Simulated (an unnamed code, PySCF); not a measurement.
CH5FSSi: results and run times by method

CH5FSSi (SMILES CS[SiH2]F) has 9 atoms, and is taken here as neutral and with spin multiplicity 1. A run at the CCSD(T)/def2-SVP level (89 basis functions) took 7.2 s in the unnamed code, on 1 thread of an Arm Neoverse V2.

Neighbour distances include: Si–S 2.14 Å, Si–F 1.64 Å, C–S 1.86 Å, Si–H 1.49 to 1.50 Å. Single points, run with the unnamed code. Each one ran with 1 thread of an Arm Neoverse V2.

Method   Basis                       Energy (hartree)  Correlation energy (hartree)  HOMO–LUMO gap (eV)  Dipole (D)  Wall time  Notes
PBE0     def2-TZVPD (211 functions)  −828.40224        –                             7.05                1.76        14 s       also forces
MP2      def2-TZVPP (216 functions)  −827.58223        −0.72840                      –                   –           7.8 s      12 frozen orbitals
CCSD(T)  def2-SVP (89 functions)     −827.05317        −0.62097                      –                   –           7.2 s      12 frozen orbitals

No ratio to PBE0/def2-TZVPD is drawn for MP2/def2-TZVPP or CCSD(T)/def2-SVP, since the runs differ in settings.

Another geometry was used too. Neighbour distances include: Si–S 2.13 Å, Si–F 1.61 Å, C–S 1.83 Å, Si–H 1.44 to 1.45 Å. TDDFT calculations with polarisability, run with PySCF 2.14.0 (with in-house routines). Settings: def2-SVPD (134 functions); density fitting. Each one ran with 1 thread of an Arm Neoverse V2.

Method  Lowest singlet excitation (eV)  HOMO–LUMO gap (eV)  Notes
B97-D   5.14                            4.99                6 singlets and 5 triplets
PBE0    5.51                            6.91                6 singlets and 2 triplets

Another geometry was used too. Neighbour distances include: Si–S 2.13 Å, Si–F 1.61 Å, C–S 1.82 Å, Si–H 1.44 to 1.45 Å. Single point, run with the unnamed code. Settings: def2-SVP (89 functions); no search from other starts. r²SCAN-D4 took 0.72 s on 2 threads of an Intel Xeon 6975P-C (Granite Rapids). Result: energy −828.26871 hartree.

The CCSD(T)/def2-SVP run was launched with:
    dft run input.yaml --threads 1 --pin off --max-ram 2610MiB --events-out events.jsonl --progress --plain --runs-dir runs

Each time is the wall time of a single run on a host shared with other jobs, which makes it rough. The times of the unnamed code are those of a development build of December 2026. Unless noted, its times include a search for a lower state from other starts. The results hold for the settings shown, and need not be converged.
